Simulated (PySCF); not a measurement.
# CH6AlClFN at 5 levels of theory: results, times and hardware

CH6AlClFN (SMILES [CH3][Al-]([NH3+])([F])[Cl]) has 11 atoms, and is taken here as neutral and with spin multiplicity 1. An NMR calculation at the B3LYP/pcSseg-2 level (278 basis functions) finished in 53 s in PySCF, on 1 thread of an Arm Neoverse N1.

Neighbour distances include: Al–Cl 2.14 Å, Al–F 1.68 Å, Al–N 2.04 Å, Al–C 1.95 Å. NMR calculations, run with PySCF 2.14.0 (with in-house routines). Settings: pcSseg-2 (278 functions); density fitting. Each one ran with 1 thread of an Arm Neoverse N1.
- KT3: 69 s; mean C shielding 196.1 ppm, mean H shielding 30.76 ppm, HOMO–LUMO gap 5.13 eV
- PBE: 63 s; mean C shielding 195.0 ppm, mean H shielding 30.62 ppm, HOMO–LUMO gap 5.23 eV
- B3LYP: 53 s; mean C shielding 194.4 ppm, mean H shielding 30.73 ppm, HOMO–LUMO gap 6.74 eV
- LC-ωPBE: 91 s; mean C shielding 201.9 ppm, mean H shielding 30.62 ppm, HOMO–LUMO gap 12.02 eV
- PBE0: 61 s; mean C shielding 198.8 ppm, mean H shielding 30.60 ppm, HOMO–LUMO gap 7.33 eV

With matching settings and hardware, PBE0 took about as long as PBE.

Each time is the wall time of a single run on a shared host, where other jobs can slow it. Results belong to these settings; their convergence is not shown here.
